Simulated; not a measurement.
# The cost of calculations on SiBr

SiBr has 2 atoms, and is taken here with a charge of +1 and with spin multiplicity 5, which need not be its ground state. A run at the CCSDT(Q)/cc-pVDZ level (45 basis functions) finished in 9.0 s, on 1 thread of an Arm Neoverse V1.

Neighbour distances: Si–Br 2.14 Å. Single points, run with an electronic-structure code. Each one ran with 1 thread of an Arm Neoverse V1.

| Method | Basis | Energy (hartree) | Correlation energy (hartree) | Wall time | Notes |
| --- | --- | --- | --- | --- | --- |
| PBE | cc-pVDZ (45 functions) | −2862.51281 | – | 1.8 s | unrestricted |
| r²SCAN | cc-pVDZ (45 functions) | −2863.01131 | – | 4.7 s | unrestricted |
| HF | cc-pVDZ (45 functions) | −2860.84131 | – | 0.72 s | unrestricted |
| B3LYP | cc-pVDZ (45 functions) | −2863.08372 | – | 1.5 s | unrestricted |
| PBE0 | cc-pVDZ (45 functions) | −2862.63143 | – | 1.5 s | unrestricted |
| ωB97M-V | cc-pVDZ (45 functions) | −2862.87656 | – | 7.5 s | unrestricted |
| B2PLYP | cc-pVDZ (45 functions) | −2862.49064 | – | 1.9 s | 19 frozen orbitals; unrestricted |
| MP2 | cc-pVDZ (45 functions) | −2860.98606 | −0.14475 | 1.8 s | no frozen orbitals; unrestricted; also forces |
| RPA@PBE | cc-pVDZ (45 functions) | −2861.06478 | −0.24475 | 2.3 s | 19 frozen orbitals; unrestricted |
| FIC-NEVPT4(SD)(8,6) | cc-pVDZ (45 functions) | −2860.98042 | – | 3.9 s | frozen core; restricted open-shell |
| CCSD(T) | cc-pVDZ (45 functions) | −2860.98545 | −0.14414 | 2.7 s | 19 frozen orbitals; unrestricted |
| CCSD(T) | cc-pVTZ (77 functions) | −2861.13402 | −0.20060 | 16 s | 19 frozen orbitals; unrestricted; also forces |
| CCSDT | 6-31G* (54 functions) | −2860.68990 | −0.14584 | 10 s | 19 frozen orbitals; restricted open-shell; density fitting |
| CCSDT(Q) | cc-pVDZ (45 functions) | −2860.98628 | −0.14496 | 9.0 s | 19 frozen orbitals; unrestricted |
| CCSDTQ | STO-3G (27 functions) | −2829.87794 | −0.00866 | 4.2 s | 19 frozen orbitals; unrestricted |

No ratio to PBE/cc-pVDZ is drawn for the higher levels, because of different settings or searches for a lower state. CCSDT(Q)/cc-pVDZ lies 0.83 millihartree below CCSD(T)/cc-pVDZ.

The CCSDT(Q)/cc-pVDZ run was launched with `dft run in.yaml --threads 1 --pin off --events-out ev --progress --plain --max-ram 2393MiB`.

Each time is the wall time of a single run on a host shared with other jobs, which makes it rough. The times of the program are those of a development build of December 2026. Unless noted, its times include a search for a lower state from other starts. Results belong to these settings; their convergence is not shown here.
